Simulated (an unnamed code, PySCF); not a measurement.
# Timings for C4H7N3S: r²SCAN and more

C4H7N3S (SMILES CSc1cn(C)nn1) has 15 atoms, and is taken here as neutral and with spin multiplicity 1.

Neighbour distances include: C–S 1.74 to 1.81 Å, N–N 1.28 to 1.32 Å, C–N 1.35 to 1.43 Å, C–C 1.38 Å. Single points, computed with the unnamed code. Each one ran with 4 threads of an Intel Xeon Platinum 8259CL (Cascade Lake).

| Method | Basis | Energy (hartree) | Wall time | Notes |
| --- | --- | --- | --- | --- |
| r²SCAN-D4 | def2-SVP (151 functions) | −718.47464 | 1.9 s | no search from other starts |
| HF | STO-3G (51 functions) | −708.06094 | 0.30 s |  |

No cost ratio is given, since the runs differ in settings.

Neighbour distances include: C–S 1.74 to 1.81 Å, N–N 1.28 to 1.32 Å, C–N 1.35 to 1.43 Å, C–C 1.38 Å. NMR calculation with field gradients, computed with PySCF 2.14.0 (with in-house routines). Settings: pcSseg-1 (178 functions); density fitting; PBE0. Result: mean C shielding 104.4 ppm, mean H shielding 27.71 ppm, HOMO–LUMO gap 5.97 eV.

The r²SCAN-D4/def2-SVP run was launched with `dft run input.yaml --threads 4 --pin off --max-ram 7830MiB --events-out events.jsonl --progress --plain --runs-dir runs`.

Each time is the wall time of a single run on a shared host, where other jobs can slow it. The unnamed code was a development build of December 2026, and later builds may differ in speed. Unless noted, its times include a search for a lower state from other starts. Results belong to these settings; their convergence is not shown here.
